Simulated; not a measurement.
# WO3Br: results and run times by method

WO3Br has 5 atoms, and is taken here as neutral and with spin multiplicity 2. A run at the PBE0-D4/def2-TZVPD level (220 basis functions) finished in 22 s, on 4 threads of an Arm Neoverse V1, building on an earlier run. Every run below took under a minute.

Neighbour distances: W–Br 2.54 Å, W–O 1.75 Å. Single points, computed with an electronic-structure code. Settings: def2-TZVPD (220 functions); unrestricted; no search from other starts; core potential; started from an earlier run. Hardware for each run: 4 threads of an Arm Neoverse V1.

| Method | Energy (hartree) | Wall time |
| --- | --- | --- |
| PBE-D4 | −2866.61724 | 18 s |
| r²SCAN-D4 | −2867.08553 | 40 s |
| PBE0-D4 | −2866.59695 | 22 s |

No ratio to PBE-D4 is drawn for r²SCAN-D4 or PBE0-D4, because of a start from an earlier run.

The PBE0-D4 run was launched with `dft run in.yaml --threads 4 --pin off --events-out ev --progress --plain --max-ram 3916MiB`.

Each time is the wall time of a single run on a shared host, where other jobs can slow it. The program was a development build of December 2026, and later builds may differ in speed. The results hold for the settings shown, and need not be converged.
